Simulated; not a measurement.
# What BLYP and CCSD(T) cost for C2H13GaSi3

C2H13GaSi3 (SMILES [SiH3]CC[SiH2][SiH2][GaH2]) has 19 atoms, and is taken here as neutral and with spin multiplicity 1. A run at the CCSD(T)/def2-TZVPP level (418 basis functions) needed 22 s, on one NVIDIA H100 GPU and 2 threads of an AMD EPYC 7R13 (Zen 3).

Neighbour distances include: Ga–Si 2.41 Å, Si–Si 2.34 Å, Si–C 1.87 to 1.89 Å, C–C 1.53 Å. Single points, computed with an electronic-structure code. Hardware for each run: one NVIDIA H100 GPU and 2 threads of an AMD EPYC 7R13 (Zen 3).

| Method | Basis | Energy (hartree) | Correlation energy (hartree) | HOMO–LUMO gap (eV) | Dipole (D) | Wall time | Notes |
| --- | --- | --- | --- | --- | --- | --- | --- |
| BLYP-D4 | def2-TZVPP (418 functions) | −2877.43591 | – | 4.00 | – | 2.3 s |  |
| revPBE-D4 | def2-TZVPP (418 functions) | −2877.11151 | – | 4.07 | – | 2.2 s |  |
| B97M-V | def2-TZVPP (418 functions) | −2876.83102 | – | 4.45 | – | 3.6 s |  |
| r²SCAN-D4 | def2-TZVPP (418 functions) | −2877.27238 | – | 4.47 | 2.41 | 3.8 s | also forces |
| BHLYP-D4 | def2-TZVPP (418 functions) | −2877.35470 | – | 7.57 | – | 3.0 s |  |
| HSE06-D4 | def2-TZVPP (418 functions) | −2876.67566 | – | 5.05 | – | 3.4 s |  |
| PBE0-D4 | def2-TZVPP (418 functions) | −2876.70362 | – | 5.80 | – | 2.7 s |  |
| PBE-QIDH | def2-TZVPP (418 functions) | −2876.08269 | – | – | – | 3.9 s | 26 frozen orbitals |
| MP2 | def2-QZVPP (803 functions) | −2874.73669 | −1.27625 | – | – | 12 s | 26 frozen orbitals |
| RPA@PBE | def2-TZVPP (418 functions) | −2875.04425 | −1.75826 | – | – | 4.3 s | 26 frozen orbitals |
| CCSD(T) | def2-TZVPP (418 functions) | −2874.49824 | −1.10849 | – | – | 22 s | 26 frozen orbitals |

No ratio to BLYP-D4/def2-TZVPP is drawn for the higher levels, because of different settings or a GPU on a shared host.

The CCSD(T)/def2-TZVPP run was launched with `dft run in.yaml --threads 2 --pin off --events-out ev --progress --plain --max-ram 22528MiB --backend cuda --devices 0, --max-vram 18GiB`.

Each time is the wall time of a single run on a host shared with other jobs, which makes it rough. Other jobs may have used the GPU too. The times of the program are those of a development build of December 2026. Unless noted, its times include a search for a lower state from other starts. The results hold for the settings shown, and need not be converged.
